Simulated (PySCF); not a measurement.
# How long does PBE0 take for BSiP2H7?

BSiP2H7 (SMILES [SiH3]PBP) has 11 atoms, and is taken here as neutral and with spin multiplicity 1. An NMR calculation at the PBE0/pcSseg-1 level (124 basis functions) needed 8.3 s in PySCF, on 1 thread of an Arm Neoverse V2. Every run below took under a minute.

Neighbour distances include: Si–P 2.23 Å, B–P 1.84 to 1.87 Å, P–H 1.38 Å, Si–H 1.46 to 1.47 Å. NMR calculations with field gradients, computed with PySCF 2.14.0 (with in-house routines). Settings: density fitting. Each run used 1 thread of an Arm Neoverse V2.

| Method | Basis | Mean H shielding (ppm) | HOMO–LUMO gap (eV) | Wall time | Notes |
| --- | --- | --- | --- | --- | --- |
| PW91 | 6-31++G** (126 functions) | 27.28 | 3.71 | 14 s | also a triplet excitation |
| PBE0 | pcSseg-1 (124 functions) | 27.37 | 5.56 | 8.3 s |  |

No ratio is drawn from the two times, since the runs differ in settings.

Each time is the wall time of a single run on a host shared with other jobs, which makes it rough. The results hold for the settings shown, and need not be converged.
